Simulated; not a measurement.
# C3H6ClSi: results and run times by method

C3H6ClSi (SMILES [CH]=C[SiH](C)Cl) has 11 atoms, and is taken here as neutral and with spin multiplicity 2. A run at the MP2/3-21G level (65 basis functions) took 4.5 s, on 1 thread of an Intel Xeon 6975P-C (Granite Rapids). Every run below took under a minute.

Neighbour distances include: Si–Cl 2.07 Å, Si–C 1.85 to 1.86 Å, C–C 1.30 Å, Si–H 1.48 Å. Single points with forces, run with an electronic-structure code. Settings: unrestricted. Each run used 1 thread of an Intel Xeon 6975P-C (Granite Rapids).
- SVWN5 (6-31G, 65 functions): 5.1 s; energy −863.69317 hartree, dipole 2.77 D
- HF (def2-SVP, 108 functions): 6.9 s; energy −865.19708 hartree, dipole 2.18 D
- B3LYP (6-31G*, 95 functions): 14 s; energy −867.58300 hartree, dipole 2.31 D
- PBE0 (def2-SVP, 108 functions): 16 s; energy −866.84335 hartree, dipole 1.91 D
- MP2 (3-21G, 65 functions; 13 frozen orbitals): 4.5 s; energy −861.45943 hartree, correlation energy −0.32789 hartree

No ratio to SVWN5/6-31G is drawn for B3LYP/6-31G*, PBE0/def2-SVP or MP2/3-21G, since the runs differ in settings. ⟨S²⟩ of the unrestricted determinant reaches 0.96, against 0.75 for a pure spin state.

The MP2/3-21G run was launched with `dft run run.yaml --threads 1 --pin off --max-ram 2610MiB --events-out events.jsonl --progress --plain --runs-dir runs`.

Times are wall-clock times, each measured once on a shared host, where other jobs can slow it. The times of the program are those of a development build of December 2026. Unless noted, its times include a search for a lower state from other starts. The results hold for the settings shown, and need not be converged.
